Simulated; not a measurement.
# The cost of calculations on CH3AlSn

CH3AlSn (SMILES [CH2]=[Sn-][AlH+]) has 6 atoms, and is taken here as neutral and with spin multiplicity 1. A run at the r²SCAN-D4/def2-SVP level (73 basis functions) finished in 1.3 s, on 2 threads of an Arm Neoverse V2.

Neighbour distances: Al–Sn 2.53 Å, Sn–C 2.06 Å, Al–H 1.59 Å, C–H 1.08 to 1.09 Å. Single points, computed with an electronic-structure code. Each run used 2 threads of an Arm Neoverse V2.

| Method | Basis | Energy (hartree) | Wall time | Notes |
| --- | --- | --- | --- | --- |
| r²SCAN-D4 | def2-SVP (73 functions) | −496.46116 | 1.3 s | no search from other starts; core potential |
| HF | STO-3G (44 functions) | −6241.28466 | 0.32 s |  |

No ratio is drawn from the two times, since the runs differ in settings.

The r²SCAN-D4/def2-SVP run was launched with `dft run input.yaml --threads 2 --pin off --max-ram 4350MiB --events-out events.jsonl --progress --plain --runs-dir runs`.

Times are wall-clock times, each measured once on a shared host, where other jobs can slow it. The program was a development build of December 2026, and later builds may differ in speed. Unless noted, its times include a search for a lower state from other starts. Results belong to these settings; their convergence is not shown here.
